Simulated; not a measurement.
# MgCdTe2: results and run times by method

The system is a crystal of composition MgCdTe2. A run at the G₀W₀@PBE level (4 atoms, 6×6×2 k mesh) finished in 4.9 min, on 2 threads of an Arm Neoverse V2. Every run below took under ten minutes.

Cell: 4 atoms, space group P3m1, edges of 4.607, 4.607 and 7.519 Å, angles of 90°, 90° and 120°, 34.55 Å³ per atom. Single points, computed with an electronic-structure code. Settings: no spin polarisation.

| Method | Basis | k mesh | Gap (eV) | Pressure (GPa) | Largest force (eV/Å) | Wall time | Hardware | Notes |
| --- | --- | --- | --- | --- | --- | --- | --- | --- |
| PBE | PAW, 420 eV | 6×6×2 | 1.32 | 0.9 | 0.023 | 2.1 s | 4 threads, Arm Neoverse V2 | also forces, stress and fields on a grid |
| r²SCAN | PAW, 500 eV | 6×6×4 | 1.84 | 0.0 | 0.003 | 11 s | 2 threads, Arm Neoverse V1 | also forces and stress |
| HSE06 | PAW, 420 eV | 6×6×2 | 2.17 | 0.0 | 0.006 | 2.6 min | 4 threads, Arm Neoverse N1 | also forces, stress and bands on a path |
| PBE0 | PAW, 420 eV | 6×6×2 | 2.79 | −0.1 | 0.015 | 5.3 min | 2 threads, Intel Xeon at 2.5 GHz (Skylake/Cascade Lake) | also forces, stress and bands on a path |
| G₀W₀@PBE | PAW, 420 eV | 6×6×2 | 2.16 | – | – | 4.9 min | 2 threads, Arm Neoverse V2 | 224 empty bands; screening to 80 eV; contour deformation |

No ratio to PBE is drawn for the higher levels, since the runs differ in hardware and settings. The gap is 0.85 eV wider with HSE06 than with PBE. The 2.16 eV of G₀W₀@PBE is a quasiparticle gap; its starting point has 1.32 eV.

Starting cell: 4 atoms, space group P3m1, edges of 4.644, 4.644 and 7.579 Å, angles of 90°, 90° and 120°, 35.39 Å³ per atom. Relaxation of cell and atoms, computed with an electronic-structure code. Further output: fields on a grid. Settings: plane waves to 500 eV with PAW; a 6×6×4 k mesh; no spin polarisation. r²SCAN took 1.9 min on 2 threads of an Intel Xeon at 2.5 GHz (Skylake/Cascade Lake). Result: relaxed volume 34.55 Å³/atom, gap 1.84 eV.

The G₀W₀@PBE run was launched with `dft run input.yaml --threads 2 --pin off --max-ram 3686MiB --backend cpu --events-out ev --progress --plain --runs-dir out`.

Each time is the wall time of a single run on a shared host, where other jobs can slow it. The times of the program are those of a development build of December 2026. Gaps are read on the k mesh, which can miss the band edges. The results hold for the settings shown, and need not be converged.
